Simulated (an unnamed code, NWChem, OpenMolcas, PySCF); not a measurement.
# The cost of calculations on CH4BO

CH4BO has 7 atoms, and is taken here with a charge of +1 and with spin multiplicity 1. A run at the CCSD(T)/def2-TZVP level (117 basis functions) took 12 min in OpenMolcas, on 1 thread of an Arm Neoverse V1.

Neighbour distances: C–O 1.43 Å, B–O 1.32 Å, C–H 1.09 Å, B–H 1.21 Å. Single points, computed with OpenMolcas 26.06. Settings: def2-TZVP (117 functions). Hardware for each run: 1 thread of an Arm Neoverse V1.

| Method | Energy (hartree) | Correlation energy (hartree) | HOMO–LUMO gap (eV) | Wall time | Notes |
| --- | --- | --- | --- | --- | --- |
| BLYP | −140.25098 | – | 3.22 | 65 s |  |
| PBE | −140.10926 | – | 3.24 | 64 s |  |
| M06-L | −140.26983 | – | 3.92 | 1.7 min |  |
| r²SCAN | −140.20548 | – | 3.85 | 86 s |  |
| HF | −139.47901 | – | 12.99 | 19 s |  |
| B3LYP | −140.29912 | – | 5.17 | 59 s |  |
| M06-2X | −140.23020 | – | 8.07 | 83 s |  |
| PBE0 | −140.11867 | – | 5.70 | 61 s |  |
| B2PLYP | −140.17690 | – | – | 58 s | 3 frozen orbitals |
| MP2 | −139.95258 | −0.47358 | – | 20 s | 3 frozen orbitals |
| CCSD(T) | −139.99651 | −0.51750 | – | 12 min | 3 frozen orbitals; Cholesky decomposition |

On like hardware and at like settings, PBE0 took about as long as PBE, B2PLYP about as long and MP2 about 0.31 times as long. A ratio under one can come from fewer iterations or a quieter host. No ratio to PBE is drawn for CCSD(T), since the runs differ in settings.

The geometry is the same as above. Single points, run with PySCF 2.14.0. Settings: def2-TZVP (117 functions). Each one ran with 1 thread of an Arm Neoverse V1.

| Method | Energy (hartree) | HOMO–LUMO gap (eV) | Notes |
| --- | --- | --- | --- |
| r²SCAN | −140.20549 | 3.85 |  |
| B3LYP | −140.29912 | 5.17 |  |
| B2PLYP | −140.17690 | – | 3 frozen orbitals |

The geometry is the same as above. Single points, computed with the unnamed code. Settings: def2-TZVP (117 functions). Each run used 1 thread of an Arm Neoverse V1.

| Method | Energy (hartree) | Correlation energy (hartree) | HOMO–LUMO gap (eV) | Notes |
| --- | --- | --- | --- | --- |
| PBE | −140.10926 | – | 3.24 |  |
| r²SCAN | −140.20549 | – | 3.86 |  |
| HF | −139.47901 | – | 12.99 |  |
| B3LYP | −140.29912 | – | 5.17 |  |
| MP2 | −139.95258 | −0.47358 | – | 3 frozen orbitals |
| CCSD(T) | −139.99651 | −0.51750 | – | 3 frozen orbitals |

MP2 gives 92 % of the correlation energy of CCSD(T).

The geometry is the same as above. Single points, run with NWChem 7.3.0. Settings: def2-TZVP (117 functions).

| Method | Energy (hartree) | Correlation energy (hartree) | HOMO–LUMO gap (eV) | Hardware | Notes |
| --- | --- | --- | --- | --- | --- |
| PBE | −140.10926 | – | 3.24 | 1 thread, Intel Xeon 6975P-C (Granite Rapids) |  |
| HF | −139.47901 | – | 12.99 | 1 thread, Intel Xeon Platinum 8259CL (Cascade Lake) |  |
| PBE0 | −140.11867 | – | 5.70 | 1 thread, Intel Xeon 6975P-C (Granite Rapids) |  |
| MP2 | −139.95258 | −0.47358 | – | 1 thread, Intel Xeon Platinum 8259CL (Cascade Lake) | 3 frozen orbitals |
| CCSD(T) | −139.99651 | −0.51750 | – | 1 thread, Intel Xeon Platinum 8259CL (Cascade Lake) | 3 frozen orbitals |

On like hardware and at like settings, PBE0 took about as long as PBE. No ratio to PBE is drawn for MP2 or CCSD(T), since the runs differ in hardware and settings. MP2 gives 92 % of the correlation energy of CCSD(T).

The CCSD(T) (OpenMolcas) run was launched with `pymolcas test.inp > test.log`.

Times are wall-clock times, each measured once on a host shared with other jobs, which makes it rough. The results hold for the settings shown, and need not be converged.
